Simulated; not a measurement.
# How long does r²SCAN take for Ca3Eu?

The system is a crystal of composition Ca3Eu. A run at the r²SCAN-D4+U level (4 atoms, 6×6×6 k mesh) finished in 14 s, on 4 threads of an Arm Neoverse V2, building on an earlier run. Every run below took under five minutes.

Cell: 4 atoms, space group Pm-3m, edges of 5.631 Å, angles of 90°, 44.63 Å³ per atom. Single points with forces, stress and populations, run with an electronic-structure code. Settings: spin-polarised.

| Method | Basis | k mesh | Gap (eV) | Pressure (GPa) | Net moment (μB) | Wall time | Hardware | Notes |
| --- | --- | --- | --- | --- | --- | --- | --- | --- |
| PBE | PAW, 420 eV | 8×8×8 | none | −0.6 | 7.72 | 3.3 min | 1 thread, Intel Xeon Platinum 8488C (Sapphire Rapids) | also analysis of states |
| r²SCAN-D4+U | PAW, 500 eV | 6×6×6 | none | −0.1 | 7.86 | 14 s | 4 threads, Arm Neoverse V2 | U = 4 eV on Eu; started from an earlier run |

No ratio is drawn from the two times, since the runs differ in hardware and settings.

The r²SCAN-D4+U run was launched with `dft run input.yaml --threads 4 --pin off --max-ram 6144MiB --backend cpu --events-out ev --progress --plain --runs-dir out`.

Each time is the wall time of a single run on a shared host, where other jobs can slow it. The program was a development build of December 2026, and later builds may differ in speed. With spin, its times can include a search for a lower state. Results belong to these settings; their convergence is not shown here.
